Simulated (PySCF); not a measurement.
# How long does CCSD(T) take for TiHI3?

TiHI3 has 5 atoms, and is taken here as neutral and with spin multiplicity 1. A run at the CCSD(T)/def2-SVP level (114 basis functions) finished in 2.2 min in PySCF, on 2 threads of an Intel Xeon 6975P-C (Granite Rapids).

Neighbour distances: Ti–I 2.52 Å, Ti–H 1.66 Å. Single points, computed with PySCF 2.14.0. Settings: density fitting; core potential. Each run used 2 threads of an Intel Xeon 6975P-C (Granite Rapids).

| Method | Basis | Energy (hartree) | Correlation energy (hartree) | HOMO–LUMO gap (eV) | Dipole (D) | Wall time | Notes |
| --- | --- | --- | --- | --- | --- | --- | --- |
| PBE-D4 | def2-TZVPP (228 functions) | −1743.11703 | – | 2.53 | 0.74 | 30 s |  |
| SVWN5 | def2-TZVPP (228 functions) | −1740.12064 | – | 2.46 | 0.72 | 21 s |  |
| r²SCAN-D4 | def2-TZVPP (228 functions) | −1743.68670 | – | 2.84 | 0.64 | 30 s |  |
| B3LYP-D4 | def2-TZVPP (228 functions) | −1743.66913 | – | 4.00 | 0.54 | 13 s |  |
| PBE0-D4 | def2-TZVPP (228 functions) | −1743.19287 | – | 4.44 | 0.50 | 14 s |  |
| ωB97M-V | def2-TZVPP (228 functions) | −1743.22340 | – | 8.44 | 0.30 | 56 s |  |
| B2PLYP | def2-TZVPP (228 functions) | −1742.69851 | – | – | – | 14 s | 17 frozen orbitals |
| MP2 | def2-TZVPP (228 functions) | −1741.05816 | −1.95086 | – | – | 6.0 s | 17 frozen orbitals |
| CCSD(T) | def2-SVP (114 functions) | −1739.69039 | −0.73778 | – | – | 2.2 min | 17 frozen orbitals |

At the same numerical settings on the same kind of machine, ωB97M-V/def2-TZVPP took about 1.9 times as long as PBE-D4/def2-TZVPP, B2PLYP/def2-TZVPP about 0.47 times and MP2/def2-TZVPP about 0.20 times. A ratio under one can come from fewer iterations or a quieter host. No ratio to PBE-D4/def2-TZVPP is drawn for CCSD(T)/def2-SVP, since the runs differ in settings.

The CCSD(T)/def2-SVP run was launched with `python input.py`.

Times are wall-clock times, each measured once on a shared host, where other jobs can slow it. The results hold for the settings shown, and need not be converged.
